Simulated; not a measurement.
# How long does r²SCAN take for C3H4BLi?

C3H4BLi (SMILES [Li][C]#CBC) has 9 atoms, and is taken here as neutral and with spin multiplicity 1. A run at the r²SCAN-D4/def2-SVP level (85 basis functions) took 3.9 s, on 2 threads of an AMD EPYC (Zen 3).

Neighbour distances include: C–C 1.23 Å, B–C 1.50 to 1.58 Å, Li–C 1.85 Å, C–H 1.09 Å. Single points, computed with an electronic-structure code. Each one ran with 2 threads of an AMD EPYC (Zen 3).
- r²SCAN-D4 (def2-SVP, 85 functions; no search from other starts): 3.9 s; energy −148.82885 hartree
- HF (STO-3G, 29 functions): 0.71 s; energy −146.17924 hartree

No cost ratio is given, since the runs differ in settings.

The r²SCAN-D4/def2-SVP run was launched with `dft run input.yaml --threads 2 --pin off --max-ram 4350MiB --events-out events.jsonl --progress --plain --runs-dir runs`.

Each time is the wall time of a single run on a host shared with other jobs, which makes it rough. The program was a development build of December 2026, and later builds may differ in speed. Unless noted, its times include a search for a lower state from other starts. The results hold for the settings shown, and need not be converged.
